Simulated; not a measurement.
# What PBE and r²SCAN cost for Li5AuO4

The system is a periodic cell of composition Li5AuO4. A run at the r²SCAN level (10 atoms, 8×6×6 k mesh) finished in 3.4 min, on 2 threads of an AMD EPYC (Zen 3).

Cell: 10 atoms, space group P-1, edges of 3.608, 5.382 and 5.558 Å, angles of 80°, 73.2° and 71.3°, 9.75 Å³ per atom. Single points with forces and stress, run with an electronic-structure code.

| Method | Basis | k mesh | Gap (eV) | Pressure (GPa) | Largest force (eV/Å) | Wall time | Hardware | Notes |
| --- | --- | --- | --- | --- | --- | --- | --- | --- |
| LDA | PAW, 420 eV | 8×6×6 | 2.00 | −8.5 | 0.687 | 2.3 min | 2 threads, AMD EPYC (Zen 3) | no spin polarisation; also Bader charges and fields on a grid |
| PBE+U | PAW, 420 eV | 6×4×4 | 2.26 | 0.7 | 0.225 | 13 s | 8 threads, Arm Neoverse N1 | U = 5 eV on Au; spin-polarised; also populations |
| r²SCAN | PAW, 500 eV | 8×6×6 | 2.42 | −3.8 | 0.475 | 3.4 min | 2 threads, AMD EPYC (Zen 3) | no spin polarisation; also Bader charges and fields on a grid |

No ratio to PBE+U is drawn for r²SCAN, since the runs differ in hardware and settings.

The r²SCAN run was launched with `dft run input.yaml --threads 2 --pin off --max-ram 4096MiB --backend cpu --events-out ev --progress --plain --runs-dir out`.

Times are wall-clock times, each measured once on a host shared with other jobs, which makes it rough. The times of the program are those of a development build of December 2026. Gaps are read on the k mesh, which can miss the band edges. Some runs may not have reached the lowest state. The results hold for the settings shown, and need not be converged.
